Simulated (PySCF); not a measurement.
# C2H6F2GeO: results and run times by method

C2H6F2GeO (SMILES OC[CH2][GeH]([F])[F]) has 12 atoms, and is taken here as neutral and with spin multiplicity 1. An NMR calculation at the B3LYP/pcSseg-1 level (156 basis functions) took 21 s in PySCF, on 1 thread of an Arm Neoverse V1. Every run below took under a minute.

Neighbour distances include: Ge–F 1.74 Å, Ge–C 1.94 Å, C–O 1.41 Å, C–C 1.51 Å. NMR calculations, run with PySCF 2.14.0 (with in-house routines). Settings: pcSseg-1 (156 functions); density fitting. Each run used 1 thread of an Arm Neoverse V1.

| Method | Mean C shielding (ppm) | Mean H shielding (ppm) | HOMO–LUMO gap (eV) | Wall time |
| --- | --- | --- | --- | --- |
| KT2 | 137.7 | 28.01 | 6.58 | 25 s |
| PBE | 133.7 | 28.03 | 6.55 | 27 s |
| B3LYP | 134.3 | 28.32 | 8.56 | 21 s |
| PBE0 | 141.5 | 28.23 | 9.12 | 21 s |
| mPW1PW91 | 140.5 | 28.29 | 9.16 | 23 s |

At the same numerical settings on the same kind of machine, PBE0 took about 0.80 times as long as PBE. A ratio under one can come from fewer iterations or a quieter host.

Times are wall-clock times, each measured once on a shared host, where other jobs can slow it. The results hold for the settings shown, and need not be converged.
